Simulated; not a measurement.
# CH4BNS at 6 levels of theory: results, times and hardware

CH4BNS has 8 atoms, and is taken here as neutral and with spin multiplicity 1. A run at the CCSD(T)/def2-TZVPP level (191 basis functions) finished in 48 s, on 2 threads of an Arm Neoverse V1. Every run below took under a minute.

Neighbour distances include: C–S 1.76 Å, C–N 1.24 Å, B–N 1.36 Å, S–H 1.34 Å. Single points, run with an electronic-structure code. Settings: def2-TZVPP (191 functions). Each run used 2 threads of an Arm Neoverse V1.
- PBE-D4: 2.0 s; energy −518.03909 hartree
- r²SCAN-D4: 4.4 s; energy −518.26440 hartree
- B3LYP-D4: 3.1 s; energy −518.40047 hartree
- PBE0-D4: 2.8 s; energy −518.07751 hartree, HOMO–LUMO gap 6.62 eV
- ωB97M-V: 8.5 s; energy −518.28485 hartree
- CCSD(T) (8 frozen orbitals): 48 s; energy −517.62203 hartree, correlation energy −0.70729 hartree

At the same numerical settings on the same kind of machine, r²SCAN-D4 took about 2.1 times as long as PBE-D4, ωB97M-V about 4.2 times and CCSD(T) about 23 times.

The CCSD(T) run was launched with `dft run in.yaml --threads 2 --pin off --events-out ev --progress --plain --max-ram 4352MiB`.

Each time is the wall time of a single run on a host shared with other jobs, which makes it rough. The program was a development build of December 2026, and later builds may differ in speed. Unless noted, its times include a search for a lower state from other starts. Results belong to these settings; their convergence is not shown here.
